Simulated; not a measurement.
# How long does PBE0 take for C8H12Zr?

C8H12Zr has 21 atoms, and is taken here as neutral and with spin multiplicity 3, which need not be its ground state. A run at the PBE0-D4/def2-TZVP level (360 basis functions) needed 29 s, on 4 threads of an Arm Neoverse V1, building on an earlier run. Every run below took under a minute.

Neighbour distances: Zr–C 2.21 to 2.77 Å, C–C 1.35 to 1.40 Å, C–H 1.11 to 1.12 Å. Single points, computed with an electronic-structure code. Settings: unrestricted; no search from other starts. Hardware for each run: 4 threads of an Arm Neoverse V1.
- PBE-D4 (def2-TZVP, 360 functions; core potential; started from an earlier run): 14 s; energy −358.63740 hartree
- r²SCAN-D4 (def2-TZVP, 360 functions; core potential; started from an earlier run): 28 s; energy −358.87319 hartree
- HF (STO-3G, 79 functions): 2.5 s; energy −3809.24369 hartree
- PBE0-D4 (def2-TZVP, 360 functions; core potential; started from an earlier run): 29 s; energy −358.63953 hartree

No ratio to PBE-D4/def2-TZVP is drawn for r²SCAN-D4/def2-TZVP or PBE0-D4/def2-TZVP, because of a start from an earlier run. ⟨S²⟩ of the unrestricted determinant reaches 2.94, against 2.00 for a pure spin state.

The PBE0-D4/def2-TZVP run was launched with `dft run in.yaml --threads 4 --pin off --events-out ev --progress --plain --max-ram 4787MiB`.

Times are wall-clock times, each measured once on a shared host, where other jobs can slow it. The times of the program are those of a development build of December 2026. The results hold for the settings shown, and need not be converged.
